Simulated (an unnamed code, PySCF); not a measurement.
# C6H12N at 3 levels of theory: results, times and hardware

C6H12N (SMILES C=CC[N+](=C)CC) has 19 atoms, and is taken here with a charge of +1 and with spin multiplicity 1.

Neighbour distances: C–N 1.27 to 1.45 Å, C–C 1.32 to 1.53 Å, C–H 1.08 to 1.09 Å. Single points, computed with the unnamed code. Each run used 4 threads of an Arm Neoverse V1.
- r²SCAN-D4 (def2-SVP, 158 functions; no search from other starts): 2.4 s; energy −289.92981 hartree
- HF (STO-3G, 47 functions): 0.22 s; energy −284.93515 hartree

No ratio is drawn from the two times, since the runs differ in settings.

Another geometry was used too. Neighbour distances: C–N 1.27 to 1.45 Å, C–C 1.32 to 1.52 Å, C–H 1.08 to 1.10 Å. NMR calculation with field gradients and fields on a grid, run with PySCF 2.14.0 (with in-house routines). Settings: pcSseg-1 (179 functions); density fitting; PBE0. Result: mean C shielding 89.2 ppm, mean H shielding 26.88 ppm, HOMO–LUMO gap 5.16 eV.

The r²SCAN-D4/def2-SVP run was launched with `dft run input.yaml --threads 4 --pin off --max-ram 7830MiB --events-out events.jsonl --progress --plain --runs-dir runs`.

Each time is the wall time of a single run on a shared host, where other jobs can slow it. The times of the unnamed code are those of a development build of December 2026. Unless noted, its times include a search for a lower state from other starts. Results belong to these settings; their convergence is not shown here.
